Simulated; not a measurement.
# How long does CCSD(T) take for C6H5O2?

C6H5O2 (SMILES [O]c1cccc(O)c1) has 13 atoms, and is taken here as neutral and with spin multiplicity 2. A run at the CCSD(T)/aug-cc-pVDZ level (221 basis functions) took 2.8 min, on 8 threads of an Intel Xeon 6975P-C (Granite Rapids).

Neighbour distances: C–O 1.24 to 1.35 Å, C–C 1.37 to 1.45 Å, O–H 0.96 Å, C–H 1.08 to 1.09 Å. Single points, run with an electronic-structure code. Settings: unrestricted.

| Method | Basis | Energy (hartree) | Correlation energy (hartree) | Wall time | Hardware |
| --- | --- | --- | --- | --- | --- |
| LDA | def2-TZVPD (347 functions) | −379.01812 | – | 14 s | 4 threads, Arm Neoverse V2 |
| PBE | def2-TZVPD (347 functions) | −381.75562 | – | 24 s | 4 threads, Arm Neoverse V2 |
| r²SCAN | def2-TZVPD (347 functions) | −382.00117 | – | 56 s | 4 threads, Arm Neoverse V2 |
| HF | def2-TZVPD (347 functions) | −379.97815 | – | 40 s | 4 threads, Arm Neoverse V2 |
| B3LYP | def2-TZVPD (347 functions) | −382.20706 | – | 39 s | 4 threads, Arm Neoverse V2 |
| ωB97M-V | def2-TZVPD (347 functions) | −382.07090 | – | 1.8 min | 4 threads, Arm Neoverse V2 |
| ωB97X-V | def2-TZVPD (347 functions) | −382.08174 | – | 89 s | 4 threads, Arm Neoverse V2 |
| MP2 | aug-cc-pVTZ (475 functions) | −381.31744 | −1.34802 | 46 s | 8 threads, Intel Xeon 6975P-C (Granite Rapids) |
| CCSD(T) | aug-cc-pVDZ (221 functions) | −381.12004 | −1.23735 | 2.8 min | 8 threads, Intel Xeon 6975P-C (Granite Rapids) |

No ratio to PBE/def2-TZVPD is drawn for the higher levels, because of different hardware or settings or searches for a lower state. ⟨S²⟩ of the unrestricted determinant reaches 1.30, against 0.75 for a pure spin state.

The CCSD(T)/aug-cc-pVDZ run was launched with `dft run input.yaml --threads 8 --pin off --max-ram 24576MiB --backend cpu --events-out ev --progress --plain --runs-dir out`.

Times are wall-clock times, each measured once on a shared host, where other jobs can slow it. The times of the program are those of a development build of December 2026. Unless noted, its times include a search for a lower state from other starts. The results hold for the settings shown, and need not be converged.
